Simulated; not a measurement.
# In2SiH3F at 2 levels of theory: results, times and hardware

In2SiH3F has 7 atoms, and is taken here as neutral and with spin multiplicity 1. A run at the r²SCAN-D4/def2-SVP level (99 basis functions) needed 7.8 s, on 1 thread of an Intel Xeon at 2.5 GHz (Skylake/Cascade Lake). Every run below took under ten seconds.

Neighbour distances: Si–F 1.67 Å, Si–H 1.49 Å. No bond of normal length joins its 5 pieces, which come within 2.47 Å. Single points, run with an electronic-structure code. Each one ran with 1 thread of an Intel Xeon at 2.5 GHz (Skylake/Cascade Lake).

| Method | Basis | Energy (hartree) | HOMO–LUMO gap (eV) | Wall time | Notes |
| --- | --- | --- | --- | --- | --- |
| r²SCAN-D4 | def2-SVP (99 functions) | −771.27707 | 2.21 | 7.8 s | no search from other starts; core potential |
| HF | STO-3G (71 functions) | −11750.86397 | – | 6.3 s |  |

No cost ratio is given, since the runs differ in settings.

The r²SCAN-D4/def2-SVP run was launched with `dft run input.yaml --threads 1 --pin off --max-ram 2610MiB --events-out events.jsonl --progress --plain --runs-dir runs`.

Times are wall-clock times, each measured once on a host shared with other jobs, which makes it rough. The times of the program are those of a development build of December 2026. Unless noted, its times include a search for a lower state from other starts. The results hold for the settings shown, and need not be converged.
